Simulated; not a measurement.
# C2H5NSi at 6 levels of theory: results, times and hardware

C2H5NSi has 9 atoms, and is taken here as neutral and with spin multiplicity 1. A run at the CCSD(T)/def2-TZVPP level (205 basis functions) took 69 s, on 2 threads of an Arm Neoverse V1.

Neighbour distances include: Si–N 2.23 Å, Si–C 1.87 Å, C–N 1.35 Å, Si–H 1.49 Å. Single points, run with an electronic-structure code. Settings: def2-TZVPP (205 functions). Each one ran with 2 threads of an Arm Neoverse V1.

| Method | Energy (hartree) | Correlation energy (hartree) | HOMO–LUMO gap (eV) | Wall time | Notes |
| --- | --- | --- | --- | --- | --- |
| PBE-D4 | −423.10252 | – | – | 2.2 s |  |
| r²SCAN-D4 | −423.30697 | – | – | 4.6 s |  |
| B3LYP-D4 | −423.44446 | – | – | 2.6 s |  |
| PBE0-D4 | −423.13236 | – | 3.79 | 3.0 s |  |
| ωB97M-V | −423.32475 | – | – | 10 s |  |
| CCSD(T) | −422.67922 | −0.73216 | – | 69 s | 8 frozen orbitals |

With matching settings and hardware, r²SCAN-D4 took about 2.1 times as long as PBE-D4, ωB97M-V about 4.5 times and CCSD(T) about 31 times.

The CCSD(T) run was launched with `dft run in.yaml --threads 2 --pin off --events-out ev --progress --plain --max-ram 4352MiB`.

Times are wall-clock times, each measured once on a host shared with other jobs, which makes it rough. The program was a development build of December 2026, and later builds may differ in speed. Unless noted, its times include a search for a lower state from other starts. The results hold for the settings shown, and need not be converged.
